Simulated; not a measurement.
The cost of calculations on CH13NSi4Zn

CH13NSi4Zn has 20 atoms, and is taken here as neutral and with spin multiplicity 1. A run at the CCSD(T)/def2-TZVPP level (476 basis functions) finished in 16 s, on one NVIDIA H100 GPU and 11 threads of an AMD EPYC 7R13 (Zen 3). Every run below took under a minute.

Neighbour distances include: Zn–N 1.84 Å, Zn–C 1.92 Å, Si–Si 2.34 to 2.35 Å, Si–N 1.72 Å. The geometry need not be a minimum. Single points, computed with an electronic-structure code. Each run used one NVIDIA H100 GPU and 11 threads of an AMD EPYC 7R13 (Zen 3).

Method     Basis                       Energy (hartree)  Correlation energy (hartree)  HOMO–LUMO gap (eV)  Wall time  Notes
BLYP-D4    def2-TZVPP (476 functions)  −3038.19977       –                             –                   9.0 s
PBE-D4     def2-TZVPP (476 functions)  −3037.16171       –                             –                   12 s
B97M-V     def2-TZVPP (476 functions)  −3037.49476       –                             –                   8.0 s
r²SCAN-D4  def2-TZVPP (476 functions)  −3037.97764       –                             –                   8.5 s
B3LYP-D4   def2-TZVPP (476 functions)  −3038.32946       –                             –                   9.0 s
PBE0-D4    def2-TZVPP (476 functions)  −3037.31026       –                             5.70                6.5 s
ωB97M-V    def2-TZVPP (476 functions)  −3037.89075       –                             –                   6.5 s
B2PLYP     def2-TZVPP (476 functions)  −3037.28985       –                             –                   9.0 s      31 frozen orbitals
MP2        def2-QZVPP (884 functions)  −3035.11564       −1.51687                      –                   11 s       31 frozen orbitals
RPA@PBE    def2-TZVPP (476 functions)  −3035.69258       −2.30470                      –                   7.0 s      31 frozen orbitals
CCSD(T)    def2-TZVPP (476 functions)  −3035.03637       −1.51973                      –                   16 s       31 frozen orbitals

No ratio to PBE-D4/def2-TZVPP is drawn for the higher levels, because of different settings or a GPU on a shared host.

The CCSD(T)/def2-TZVPP run was launched with:
    dft run in.yaml --threads 11 --pin off --events-out ev --progress --plain --max-ram 174080MiB --backend cuda --devices 0, --max-vram 75GiB

Each time is the wall time of a single run on a shared host, where other jobs can slow it. The times of the program are those of a development build of December 2026. Unless noted, its times include a search for a lower state from other starts. Results belong to these settings; their convergence is not shown here.
